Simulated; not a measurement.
# The cost of calculations on CH5BF

CH5BF has 8 atoms, and is taken here as neutral and with spin multiplicity 2. A geometry optimisation at the PBE0/6-31G* level (55 basis functions) finished in 19 s, on 1 thread of an Arm Neoverse V2.

Neighbour distances at the start: B–F 1.32 Å, C–H 1.08 Å, B–H 1.20 Å. No bond of normal length joins BH2F and CH3, which come within 2.32 Å. Geometry optimisation, computed with an electronic-structure code. Settings: 6-31G* (55 functions); unrestricted. PBE0 took 19 s on 1 thread of an Arm Neoverse V2. Result: energy −165.56400 hartree, dipole 0.58 D.

Neighbour distances at the start: B–F 1.33 Å, C–H 1.09 Å, B–H 1.20 to 1.21 Å. No bond of normal length joins BH2F and CH3, which come within 2.32 Å. Geometry optimisation, run with an electronic-structure code. Settings: 6-31G* (55 functions); unrestricted. PBE took 28 s on 1 thread of an Arm Neoverse V1. Result: energy −165.54096 hartree, dipole 0.44 D.

The PBE0 run was launched with `dft run input.yaml --threads 1 --pin off --max-ram 2048MiB --backend cpu --events-out ev --progress --plain --runs-dir out`.

Each time is the wall time of a single run on a host shared with other jobs, which makes it rough. The program was a development build of December 2026, and later builds may differ in speed. Unless noted, its times include a search for a lower state from other starts. Results belong to these settings; their convergence is not shown here.
